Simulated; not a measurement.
The cost of calculations on C3H3GaMg

C3H3GaMg has 8 atoms, and is taken here as neutral and with spin multiplicity 1. A run at the r²SCAN-D4/def2-SVP level (107 basis functions) needed 3.0 s, on 2 threads of an Arm Neoverse V1. Every run below took under ten seconds.

Neighbour distances: Ga–C 2.11 Å, Mg–C 2.11 to 2.40 Å, C–C 1.31 to 1.47 Å, C–H 1.09 to 1.10 Å. Single points, run with an electronic-structure code. Hardware for each run: 2 threads of an Arm Neoverse V1.

Method     Basis                     Energy (hartree)  Wall time  Notes
r²SCAN-D4  def2-SVP (107 functions)  −2240.45261       3.0 s      no search from other starts
HF         STO-3G (45 functions)     −2211.73879       1.3 s

No cost ratio is given, since the runs differ in settings.

The r²SCAN-D4/def2-SVP run was launched with:
    dft run input.yaml --threads 2 --pin off --max-ram 4350MiB --events-out events.jsonl --progress --plain --runs-dir runs

Times are wall-clock times, each measured once on a host shared with other jobs, which makes it rough. The program was a development build of December 2026, and later builds may differ in speed. Unless noted, its times include a search for a lower state from other starts. The results hold for the settings shown, and need not be converged.
